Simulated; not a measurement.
# Timings for CHBrI: LDA, CCSD(T) and more

CHBrI (SMILES Br[CH]I) has 4 atoms, and is taken here as neutral and with spin multiplicity 2. A run at the CCSD(T)/def2-TZVPP level (143 basis functions) finished in 33 s, on 4 threads of an Intel Xeon 6975P-C (Granite Rapids).

Neighbour distances: C–I 2.04 Å, C–Br 1.85 Å, C–H 1.08 Å. Single points, computed with an electronic-structure code. Settings: unrestricted; core potential. Hardware for each run: 4 threads of an Intel Xeon 6975P-C (Granite Rapids).

| Method | Basis | Energy (hartree) | Correlation energy (hartree) | Dipole (D) | Wall time | Notes |
| --- | --- | --- | --- | --- | --- | --- |
| LDA | def2-TZVPP (143 functions) | −2906.18553 | – | – | 0.55 s |  |
| BLYP-D4 | def2-TZVPP (143 functions) | −2910.48595 | – | – | 0.95 s |  |
| B97M-V | def2-TZVPP (143 functions) | −2910.04207 | – | – | 3.4 s |  |
| r²SCAN-D4 | def2-TZVPP (143 functions) | −2910.60206 | – | 0.68 | 1.9 s | also forces |
| CAM-B3LYP-D4 | def2-TZVPP (143 functions) | −2910.62824 | – | – | 1.8 s |  |
| HSE06-D4 | def2-TZVPP (143 functions) | −2910.19390 | – | – | 1.6 s |  |
| PBE0-D4 | def2-TZVPP (143 functions) | −2910.19327 | – | – | 1.4 s |  |
| B2PLYP | def2-TZVPP (143 functions) | −2909.93393 | – | – | 2.1 s | 14 frozen orbitals |
| MP2 | def2-QZVPP (258 functions) | −2908.94914 | −1.41141 | – | 5.5 s | 14 frozen orbitals |
| RPA@PBE | def2-TZVPP (143 functions) | −2908.71198 | −1.27026 | – | 2.7 s | 14 frozen orbitals |
| CCSD(T) | def2-TZVPP (143 functions) | −2908.41262 | −0.92764 | – | 33 s | 14 frozen orbitals |

No ratio to LDA/def2-TZVPP is drawn for the higher levels, because of different settings or searches for a lower state.

The CCSD(T)/def2-TZVPP run was launched with `dft run in.yaml --threads 4 --pin off --events-out ev --progress --plain --max-ram 10444MiB`.

Each time is the wall time of a single run on a host shared with other jobs, which makes it rough. The program was a development build of December 2026, and later builds may differ in speed. Unless noted, its times include a search for a lower state from other starts. The results hold for the settings shown, and need not be converged.
